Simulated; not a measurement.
The cost of calculations on CuAsH3Br

CuAsH3Br has 6 atoms, and is taken here as neutral and with spin multiplicity 1. A geometry optimisation at the MP2/def2-SVP level (110 basis functions) needed 69 s, on 1 thread of an Arm Neoverse V2.

Neighbour distances at the start: Cu–Br 2.22 Å, Cu–As 2.26 Å, As–H 1.53 Å. Geometry optimisations, run with an electronic-structure code. Settings: def2-SVP (110 functions).

Method   Energy (hartree)  Correlation energy (hartree)  Dipole (D)  Wall time  Hardware
PBE0-D4  −6450.78312       –                             7.97        28 s       1 thread, Intel Xeon 6975P-C (Granite Rapids)
MP2      −6447.42192       −0.88615                      –           69 s       1 thread, Arm Neoverse V2

No cost ratio is given, since the runs differ in hardware.

The MP2 run was launched with:
    dft run input.yaml --threads 1 --pin off --max-ram 2560MiB --backend cpu --events-out ev --progress --plain --runs-dir out

Each time is the wall time of a single run on a shared host, where other jobs can slow it. The program was a development build of December 2026, and later builds may differ in speed. Unless noted, its times include a search for a lower state from other starts. The results hold for the settings shown, and need not be converged.
